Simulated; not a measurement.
What PBE and r²SCAN cost for Pb4Bi2Te2S5

The system is a crystal of composition Pb4Bi2Te2S5. A run at the r²SCAN level (13 atoms, 8×8×8 k mesh) needed 11 min, on 1 thread of an Arm Neoverse N1.

Starting cell: 13 atoms, space group R-3m, edges of 23.946 Å, angles of 10.2°, 28.59 Å³ per atom. Relaxation of the atoms, run with an electronic-structure code. Further output: populations and field gradients. Settings: plane waves to 420 eV with PAW; an 8×8×8 k mesh; no spin polarisation. PBE took 15 min on 1 thread of an Arm Neoverse N1. Result: gap 0.40 eV.

Cell: 13 atoms, space group R-3m, edges of 23.946 Å, angles of 10.2°, 28.59 Å³ per atom. Single point with forces, stress, populations and field gradients, run with an electronic-structure code. Settings: plane waves to 500 eV with PAW; an 8×8×8 k mesh; no spin polarisation. r²SCAN took 11 min on 1 thread of an Arm Neoverse N1. Result: gap 0.65 eV, pressure 0.2 GPa, largest force 0.227 eV/Å.

The r²SCAN run was launched with:
    dft run input.yaml --threads 1 --pin off --max-ram 3072MiB --backend cpu --events-out ev --progress --plain --runs-dir out

Times are wall-clock times, each measured once on a host shared with other jobs, which makes it rough. The times of the program are those of a development build of December 2026. Gaps are read on the k mesh, which can miss the band edges. Results belong to these settings; their convergence is not shown here.
